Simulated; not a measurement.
# CH6FGeIn: results and run times by method

CH6FGeIn has 10 atoms, and is taken here as neutral and with spin multiplicity 1. A run at the r²SCAN-D4/def2-SVP level (116 basis functions) finished in 2.8 s, on 2 threads of an Arm Neoverse V1. Every run below took under ten seconds.

Neighbour distances include: In–Ge 3.16 Å, In–F 2.34 Å, Ge–F 1.99 Å, Ge–C 2.02 Å. Single points, computed with an electronic-structure code. Each one ran with 2 threads of an Arm Neoverse V1.
- r²SCAN-D4 (def2-SVP, 116 functions; no search from other starts; core potential): 2.8 s; energy −2408.31011 hartree
- HF (STO-3G, 61 functions): 0.87 s; energy −7873.53742 hartree

No cost ratio is given, since the runs differ in settings.

The r²SCAN-D4/def2-SVP run was launched with `dft run input.yaml --threads 2 --pin off --max-ram 4350MiB --events-out events.jsonl --progress --plain --runs-dir runs`.

Each time is the wall time of a single run on a shared host, where other jobs can slow it. The times of the program are those of a development build of December 2026. Unless noted, its times include a search for a lower state from other starts. The results hold for the settings shown, and need not be converged.
